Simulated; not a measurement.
# LiAlSi3H8: results and run times by method

LiAlSi3H8 has 13 atoms, and is taken here as neutral and with spin multiplicity 1. A run at the r²SCAN-D4/def2-SVP level (121 basis functions) finished in 2.8 s, on 2 threads of an Intel Xeon at 2.7 GHz. Every run below took under ten seconds.

Neighbour distances include: Si–Si 2.31 to 2.36 Å, Al–Si 2.40 Å, Li–Si 2.71 Å, Li–Al 2.76 Å. Single points, run with an electronic-structure code. Each run used 2 threads of an Intel Xeon at 2.7 GHz.

| Method | Basis | Energy (hartree) | Wall time | Notes |
| --- | --- | --- | --- | --- |
| r²SCAN-D4 | def2-SVP (121 functions) | −1122.69182 | 2.8 s | no search from other starts |
| HF | STO-3G (49 functions) | −1107.74457 | 0.29 s |  |

No ratio is drawn from the two times, since the runs differ in settings.

The r²SCAN-D4/def2-SVP run was launched with `dft run input.yaml --threads 2 --pin off --max-ram 4350MiB --events-out events.jsonl --progress --plain --runs-dir runs`.

Each time is the wall time of a single run on a shared host, where other jobs can slow it. The times of the program are those of a development build of December 2026. Unless noted, its times include a search for a lower state from other starts. Results belong to these settings; their convergence is not shown here.
